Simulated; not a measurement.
# How long does r²SCAN take for C3H7NaO2?

C3H7NaO2 has 13 atoms, and is taken here as neutral and with spin multiplicity 1. A run at the r²SCAN-D4/def2-SVP level (120 basis functions) finished in 1.9 s, on 2 threads of an Intel Xeon Platinum 8488C (Sapphire Rapids).

Neighbour distances include: Na–O 1.94 to 2.03 Å, Na–C 2.43 to 2.53 Å, C–O 1.45 to 1.50 Å, C–C 1.50 to 1.51 Å. No bond of normal length joins C3H5NaO2, H and H, which come within 0.79 Å. Single points, run with an electronic-structure code. Hardware for each run: 2 threads of an Intel Xeon Platinum 8488C (Sapphire Rapids).

| Method | Basis | Energy (hartree) | Wall time | Notes |
| --- | --- | --- | --- | --- |
| r²SCAN-D4 | def2-SVP (120 functions) | −430.68823 | 1.9 s | no search from other starts |
| HF | STO-3G (41 functions) | −423.68660 | 0.22 s |  |

No ratio is drawn from the two times, since the runs differ in settings.

The r²SCAN-D4/def2-SVP run was launched with `dft run input.yaml --threads 2 --pin off --max-ram 4350MiB --events-out events.jsonl --progress --plain --runs-dir runs`.

Each time is the wall time of a single run on a shared host, where other jobs can slow it. The times of the program are those of a development build of December 2026. Unless noted, its times include a search for a lower state from other starts. Results belong to these settings; their convergence is not shown here.
